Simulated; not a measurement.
# AlPH at 14 levels of theory: results, times and hardware

AlPH has 3 atoms, and is taken here as neutral and with spin multiplicity 6, which need not be its ground state. A run at the CCSD(T)/def2-QZVPP level (170 basis functions) finished in 15 s, on 4 threads of an Arm Neoverse V1. Every run below took under a minute.

Neighbour distances: Al–P 2.39 Å, P–H 1.43 Å. Single points, run with an electronic-structure code.

| Method | Basis | Energy (hartree) | Correlation energy (hartree) | Wall time | Hardware | Notes |
| --- | --- | --- | --- | --- | --- | --- |
| PBE | cc-pVDZ (41 functions) | −583.80846 | – | 2.8 s | 1 thread, AMD EPYC 7R13 (Zen 3) | unrestricted |
| revPBE | cc-pVDZ (41 functions) | −583.99511 | – | 2.9 s | 1 thread, AMD EPYC 7R13 (Zen 3) | unrestricted |
| r²SCAN | cc-pVDZ (41 functions) | −584.06296 | – | 3.5 s | 1 thread, AMD EPYC 7R13 (Zen 3) | unrestricted |
| HF | cc-pVDZ (41 functions) | −583.05072 | – | 1.0 s | 1 thread, AMD EPYC 7R13 (Zen 3) | unrestricted |
| B3LYP | cc-pVDZ (41 functions) | −584.13338 | – | 2.3 s | 1 thread, AMD EPYC 7R13 (Zen 3) | unrestricted |
| PBE0 | cc-pVDZ (41 functions) | −583.86765 | – | 3.2 s | 1 thread, AMD EPYC 7R13 (Zen 3) | unrestricted |
| ωB97M-V | cc-pVDZ (41 functions) | −584.04580 | – | 9.0 s | 1 thread, AMD EPYC 7R13 (Zen 3) | unrestricted |
| B2PLYP | cc-pVDZ (41 functions) | −583.84756 | – | 1.9 s | 1 thread, AMD EPYC 7R13 (Zen 3) | 10 frozen orbitals; unrestricted |
| MP2 | def2-mTZVP (47 functions) | −584.36083 | −0.18607 | 0.97 s | 1 thread, Arm Neoverse V1 | no frozen orbitals; unrestricted; scalar-relativistic; also forces |
| RPA@PBE | cc-pVDZ (41 functions) | −583.26448 | −0.23105 | 6.0 s | 1 thread, AMD EPYC 7R13 (Zen 3) | 10 frozen orbitals; unrestricted |
| CCSD(T) | cc-pVDZ (41 functions) | −583.18076 | −0.13005 | 1.5 s | 1 thread, AMD EPYC 7R13 (Zen 3) | 10 frozen orbitals; unrestricted |
| CCSD(T) | def2-TZVPP (98 functions) | −583.22737 | −0.16434 | 6.0 s | 1 × NVIDIA H100 + 2 threads, AMD EPYC 7R13 (Zen 3) | 10 frozen orbitals; unrestricted |
| CCSD(T) | def2-QZVPP (170 functions) | −583.25387 | −0.17394 | 15 s | 4 threads, Arm Neoverse V1 | 10 frozen orbitals; unrestricted |
| CCSDT(Q) | cc-pVDZ (41 functions) | −583.18172 | −0.13100 | 9.0 s | 1 thread, AMD EPYC 7R13 (Zen 3) | 10 frozen orbitals; unrestricted |
| CCSDTQ | 6-31G (28 functions) | −583.03288 | −0.05188 | 25 s | 1 thread, Arm Neoverse V1 | 10 frozen orbitals; unrestricted |
| full CI | 6-31G (28 functions) | −583.03285 | – | 35 s | 1 thread, Arm Neoverse V1 | 10 frozen orbitals; restricted open-shell |

No ratio to PBE/cc-pVDZ is drawn for the higher levels, because of different hardware or settings or searches for a lower state. CCSDT(Q)/cc-pVDZ lies 0.96 millihartree below CCSD(T)/cc-pVDZ. A busy host probably lengthened several of these runs.

The CCSD(T)/def2-QZVPP run was launched with `dft run in.yaml --threads 4 --pin off --events-out ev --progress --plain --max-ram 9574MiB`.

Each time is the wall time of a single run on a shared host, where other jobs can slow it. Other jobs may have used the GPU too. The program was a development build of December 2026, and later builds may differ in speed. Unless noted, its times include a search for a lower state from other starts. Results belong to these settings; their convergence is not shown here.
